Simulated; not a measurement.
# MoCl2F4 at 2 levels of theory: results, times and hardware

MoCl2F4 has 7 atoms, and is taken here with a charge of +1 and with spin multiplicity 2. A run at the HSE06-D4/def2-TZVP level (238 basis functions) finished in 36 s, on 4 threads of an Arm Neoverse V1. Every run below took under five minutes.

Neighbour distances: Mo–Cl 2.25 Å, Mo–F 1.82 to 1.83 Å. Single points, run with an electronic-structure code. Settings: unrestricted. Hardware for each run: 4 threads of an Arm Neoverse V1.
- RPBE (ANO-RCC-VTZP, 256 functions): 74 s; energy −5371.20317 hartree
- HSE06-D4 (def2-TZVP, 238 functions; core potential): 36 s; energy −1387.22136 hartree

No ratio is drawn from the two times, since the runs differ in settings.

The HSE06-D4/def2-TZVP run was launched with `dft run in.yaml --threads 4 --pin off --events-out ev --progress --plain --max-ram 11315MiB`.

Times are wall-clock times, each measured once on a host shared with other jobs, which makes it rough. The program was a development build of December 2026, and later builds may differ in speed. Unless noted, its times include a search for a lower state from other starts. Results belong to these settings; their convergence is not shown here.
